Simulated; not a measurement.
# The cost of calculations on C2H10Si2

C2H10Si2 (SMILES C[SiH2]C[SiH3]) has 14 atoms, and is taken here as neutral and with spin multiplicity 3, which need not be its ground state. A run at the PBE0/def2-TZVPD level (250 basis functions) needed 63 s, on 2 threads of an Arm Neoverse V1.

Neighbour distances: Si–C 1.89 to 1.90 Å, Si–H 1.51 Å, C–H 1.11 Å. Single point, run with an electronic-structure code. Settings: def2-TZVPD (250 functions); unrestricted. PBE0 took 63 s on 2 threads of an Arm Neoverse V1. Result: energy −660.65625 hartree.

Another geometry was used too. Neighbour distances: Si–C 1.90 Å, Si–H 1.46 to 1.47 Å, C–H 1.09 Å. Single point, run with an electronic-structure code. Settings: def2-SVP (114 functions); unrestricted; no search from other starts. r²SCAN-D4 took 6.9 s on 2 threads of an Arm Neoverse V1. Result: energy −660.59496 hartree.

The PBE0/def2-TZVPD run was launched with `dft run input.yaml --threads 2 --pin off --max-ram 4350MiB --events-out events.jsonl --progress --plain --runs-dir runs`.

Times are wall-clock times, each measured once on a host shared with other jobs, which makes it rough. The program was a development build of December 2026, and later builds may differ in speed. Unless noted, its times include a search for a lower state from other starts. Results belong to these settings; their convergence is not shown here.
